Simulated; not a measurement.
The cost of calculations on CH3FGa

CH3FGa (SMILES F[CH2][GaH]) has 6 atoms, and is taken here as neutral and with spin multiplicity 2. A run at the CCSD(T)/def2-SVP level (75 basis functions) took 38 s, on 1 thread of an AMD EPYC (Zen 3). Every run below took under a minute.

Neighbour distances: Ga–C 2.02 Å, C–F 1.38 Å, Ga–H 1.60 Å, C–H 1.11 Å. Single points, run with an electronic-structure code. Settings: unrestricted. Each run used 1 thread of an AMD EPYC (Zen 3).

Method   Basis                       Energy (hartree)  Correlation energy (hartree)  Wall time  Notes
MP2      def2-TZVPP (152 functions)  −2062.92783       −0.62736                      12 s       11 frozen orbitals
CCSD(T)  def2-SVP (75 functions)     −2062.42828       −0.54834                      38 s       11 frozen orbitals

No cost ratio is given, since the runs differ in settings.

Another geometry was used too. Neighbour distances: Ga–C 2.18 Å, C–F 1.43 Å, Ga–H 1.80 Å, C–H 1.09 Å. Single point, computed with an electronic-structure code. Settings: def2-SVP (75 functions); unrestricted; no search from other starts. r²SCAN-D4 took 7.5 s on 1 thread of an AMD EPYC (Zen 3). Result: energy −2064.08434 hartree.

The CCSD(T)/def2-SVP run was launched with:
    dft run input.yaml --threads 1 --pin off --max-ram 2610MiB --events-out events.jsonl --progress --plain --runs-dir runs

Each time is the wall time of a single run on a shared host, where other jobs can slow it. The program was a development build of December 2026, and later builds may differ in speed. Unless noted, its times include a search for a lower state from other starts. Results belong to these settings; their convergence is not shown here.
